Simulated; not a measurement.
# How long does HSE06 take for ScCd26Te27?

The system is a supercell of composition ScCd26Te27 with a charge of −1 per cell. A run at the HSE06 level (54 atoms, 1×1×1 shifted k mesh) needed 54 s, on one NVIDIA H100 GPU and 2 threads of an AMD EPYC 7R13 (Zen 3), building on an earlier run. Every run below took under a minute.

Cell: 54 atoms, edges of 13.908 Å, angles of 60°, 35.23 Å³ per atom. Single points with forces, computed with an electronic-structure code. Settings: no spin polarisation. Hardware for each run: one NVIDIA H100 GPU and 2 threads of an AMD EPYC 7R13 (Zen 3).

| Method | Basis | k mesh | Gap (eV) | Largest force (eV/Å) | Wall time | Notes |
| --- | --- | --- | --- | --- | --- | --- |
| PBE | PAW (an earlier set), 420 eV | 2×2×2 shifted | none | 0.224 | 50 s | started from an earlier run; also populations and analysis of states |
| r²SCAN | PAW (an earlier set), 500 eV | 2×2×2 shifted | none | 0.316 | 35 s |  |
| HSE06 | PAW (an earlier set), 420 eV | 1×1×1 shifted | – | 0.075 | 54 s | started from an earlier run; also populations and analysis of states |

No ratio to PBE is drawn for r²SCAN or HSE06, since the runs differ in settings. At one k point in this cell, the results of HSE06 may be off.

Each time is the wall time of a single run on a shared host, where other jobs can slow it. Other jobs may have used the GPU too. The program was a development build of December 2026, and later builds may differ in speed. Results belong to these settings; their convergence is not shown here.
